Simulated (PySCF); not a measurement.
# The cost of calculations on C3H5O3S

C3H5O3S (SMILES O=S1(=O)C[CH]CO1) has 12 atoms, and is taken here as neutral and with spin multiplicity 2. A run at the HSE06/cc-pVDZ level (127 basis functions) took 33 s in PySCF, on 1 thread of an Arm Neoverse N1. Every run below took under five minutes.

Neighbour distances include: S–O 1.44 to 1.64 Å, C–S 1.81 Å, C–O 1.42 Å, C–C 1.48 to 1.50 Å. Single points, computed with PySCF 2.14.0 (with in-house routines). Settings: unrestricted; density fitting. Each one ran with 1 thread of an Arm Neoverse N1.

| Method | Basis | Energy (hartree) | Dipole (D) | Wall time |
| --- | --- | --- | --- | --- |
| r²SCAN-D3(BJ) | def2-SV(P) (112 functions) | −740.46518 | 5.00 | 37 s |
| HSE06 | cc-pVDZ (127 functions) | −740.60352 | 4.95 | 33 s |
| M06-2X | def2-TZVP (253 functions) | −741.10126 | 5.32 | 1.9 min |

No ratio to r²SCAN-D3(BJ)/def2-SV(P) is drawn for HSE06/cc-pVDZ or M06-2X/def2-TZVP, since the runs differ in settings.

Each time is the wall time of a single run on a shared host, where other jobs can slow it. The results hold for the settings shown, and need not be converged.
